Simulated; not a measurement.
CH7InSi: results and run times by method

CH7InSi has 10 atoms, and is taken here as neutral and with spin multiplicity 3, which need not be its ground state. A run at the PBE0-D4/def2-TZVP level (160 basis functions) took 7.0 s, on 4 threads of an Arm Neoverse V1.

Neighbour distances include: In–C 2.19 Å, Si–C 1.88 Å, In–H 1.74 Å, Si–H 1.50 Å. Single points, computed with an electronic-structure code. Settings: def2-TZVP (160 functions); unrestricted; no search from other starts; core potential. Hardware for each run: 4 threads of an Arm Neoverse V1.

Method     Energy (hartree)  Wall time  Notes
PBE-D4     −521.56939        3.1 s      started from an earlier run
r²SCAN-D4  −521.80041        6.5 s      started from an earlier run
PBE0-D4    −521.60369        7.0 s

No ratio to PBE-D4 is drawn for r²SCAN-D4 or PBE0-D4, because of different settings or a start from an earlier run.

The PBE0-D4 run was launched with:
    dft run in.yaml --threads 4 --pin off --events-out ev --progress --plain --max-ram 3916MiB

Times are wall-clock times, each measured once on a host shared with other jobs, which makes it rough. The program was a development build of December 2026, and later builds may differ in speed. Results belong to these settings; their convergence is not shown here.
